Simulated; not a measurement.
# C2H5B2NO at 3 levels of theory: results, times and hardware

C2H5B2NO (SMILES C#CBB(N)O) has 11 atoms, and is taken here as neutral and with spin multiplicity 1. A geometry optimisation at the PBE0-D4/6-31G level (64 basis functions) took 64 s, on 1 thread of an Intel Xeon 6975P-C (Granite Rapids). Every run below took under five minutes.

Neighbour distances at the start include: B–O 1.53 Å, C–C 1.24 Å, B–N 1.50 Å, B–C 1.56 Å. Geometry optimisations, run with an electronic-structure code.
- revPBE-D4 (STO-3G, 35 functions): 40 s on 1 thread of an Arm Neoverse V2; energy −255.51602 hartree, dipole 3.33 D
- r²SCAN (def2-SVP, 109 functions; no search from other starts): 42 s on 2 threads of an Arm Neoverse V1; energy −258.55751 hartree, dipole 3.43 D
- PBE0-D4 (6-31G, 64 functions; unrestricted): 64 s on 1 thread of an Intel Xeon 6975P-C (Granite Rapids); energy −258.52671 hartree, dipole 3.67 D

No ratio to revPBE-D4/STO-3G is drawn for r²SCAN/def2-SVP or PBE0-D4/6-31G, since the runs differ in hardware and settings.

The PBE0-D4/6-31G run was launched with `dft run input.yaml --threads 1 --pin off --max-ram 2048MiB --backend cpu --events-out ev --progress --plain --runs-dir out`.

Times are wall-clock times, each measured once on a shared host, where other jobs can slow it. The program was a development build of December 2026, and later builds may differ in speed. Unless noted, its times include a search for a lower state from other starts. The results hold for the settings shown, and need not be converged.
